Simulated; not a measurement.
Timings for KScS2: PBE and r²SCAN

The system is a crystal of composition KScS2. A run at the r²SCAN level (8 atoms, 8×4×4 k mesh) finished in 29 s, on 2 threads of an Arm Neoverse V1.

Cell: 8 atoms, space group Pmmn, edges of 3.750, 5.648 and 8.751 Å, angles of 90°, 23.17 Å³ per atom. Single points with forces, stress and bands on a path, run with an electronic-structure code. Settings: an 8×4×4 k mesh; no spin polarisation. Hardware for each run: 2 threads of an Arm Neoverse V1.

Method  Basis        Gap (eV)  Pressure (GPa)  Largest force (eV/Å)  Wall time
PBE     PAW, 420 eV  1.73      0.6             0.035                 12 s
r²SCAN  PAW, 500 eV  2.08      0.0             0.002                 29 s

No ratio is drawn from the two times, since the runs differ in settings.

Starting cell: 8 atoms, space group Pmmn, edges of 3.714, 5.560 and 8.671 Å, angles of 90°, 22.39 Å³ per atom. Relaxation of cell and atoms, run with an electronic-structure code. Settings: plane waves to 500 eV with PAW; a 6×4×4 k mesh; no spin polarisation. r²SCAN+rVV10 took 57 s on 4 threads of an Arm Neoverse V1. Result: relaxed volume 22.80 Å³/atom, gap 2.04 eV.

The r²SCAN run was launched with:
    dft run input.yaml --threads 2 --pin off --max-ram 3686MiB --backend cpu --events-out ev --progress --plain --runs-dir out

Each time is the wall time of a single run on a shared host, where other jobs can slow it. The program was a development build of December 2026, and later builds may differ in speed. Gaps are read on the k mesh, which can miss the band edges. The results hold for the settings shown, and need not be converged.
